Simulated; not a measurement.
# Timings for In2H2Br2F2: HF and r²SCAN

In2H2Br2F2 has 8 atoms, and is taken here as neutral and with spin multiplicity 1. A run at the r²SCAN-D4/def2-SVP level (154 basis functions) needed 2.0 s, on 2 threads of an Intel Xeon 6975P-C (Granite Rapids).

Neighbour distances: In–Br 3.19 Å, In–F 2.45 Å, Br–H 1.40 Å. No bond of normal length joins HBr, InHBr, F and InF, which come within 1.68 Å. Single points, computed with an electronic-structure code. Each run used 2 threads of an Intel Xeon 6975P-C (Granite Rapids).

| Method | Basis | Energy (hartree) | HOMO–LUMO gap (eV) | Wall time | Notes |
| --- | --- | --- | --- | --- | --- |
| r²SCAN-D4 | def2-SVP (154 functions) | −5728.88921 | 4.64 | 2.0 s | no search from other starts; core potential |
| HF | STO-3G (102 functions) | −16652.19347 | – | 1.9 s |  |

No cost ratio is given, since the runs differ in settings.

The r²SCAN-D4/def2-SVP run was launched with `dft run input.yaml --threads 2 --pin off --max-ram 6090MiB --events-out events.jsonl --progress --plain --runs-dir runs`.

Times are wall-clock times, each measured once on a host shared with other jobs, which makes it rough. The program was a development build of December 2026, and later builds may differ in speed. Unless noted, its times include a search for a lower state from other starts. Results belong to these settings; their convergence is not shown here.
